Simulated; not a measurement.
What r²SCAN and CCSD(T) cost for C4H6GeO2

C4H6GeO2 (SMILES Oc1cc[c]([GeH3])o1) has 13 atoms, and is taken here as neutral and with spin multiplicity 1. A run at the CCSD(T)/def2-SVP level (146 basis functions) needed 1.9 min, on 2 threads of an Intel Xeon at 2.5 GHz (Skylake/Cascade Lake). Every run below took under five minutes.

Neighbour distances include: Ge–C 1.94 Å, C–O 1.34 to 1.39 Å, C–C 1.38 to 1.44 Å, Ge–H 1.55 Å. Single points, computed with an electronic-structure code. Hardware for each run: 2 threads of an Intel Xeon at 2.5 GHz (Skylake/Cascade Lake).

Method   Basis                       Energy (hartree)  Correlation energy (hartree)  Wall time  Notes
MP2      def2-TZVPP (318 functions)  −2381.49194       −1.36018                      42 s       15 frozen orbitals
CCSD(T)  def2-SVP (146 functions)    −2380.70914       −1.19452                      1.9 min    15 frozen orbitals

No cost ratio is given, since the runs differ in settings.

Another geometry was used too. Neighbour distances include: Ge–C 1.92 Å, C–O 1.33 to 1.37 Å, C–C 1.36 to 1.42 Å, Ge–H 1.49 Å. Single point, computed with an electronic-structure code. Settings: def2-SVP (146 functions); no search from other starts. r²SCAN-D4 took 6.3 s on 2 threads of an Intel Xeon at 2.5 GHz (Skylake/Cascade Lake). Result: energy −2382.78905 hartree, HOMO–LUMO gap 4.74 eV.

The CCSD(T)/def2-SVP run was launched with:
    dft run input.yaml --threads 2 --pin off --max-ram 5220MiB --events-out events.jsonl --progress --plain --runs-dir runs

Each time is the wall time of a single run on a shared host, where other jobs can slow it. The program was a development build of December 2026, and later builds may differ in speed. Unless noted, its times include a search for a lower state from other starts. The results hold for the settings shown, and need not be converged.
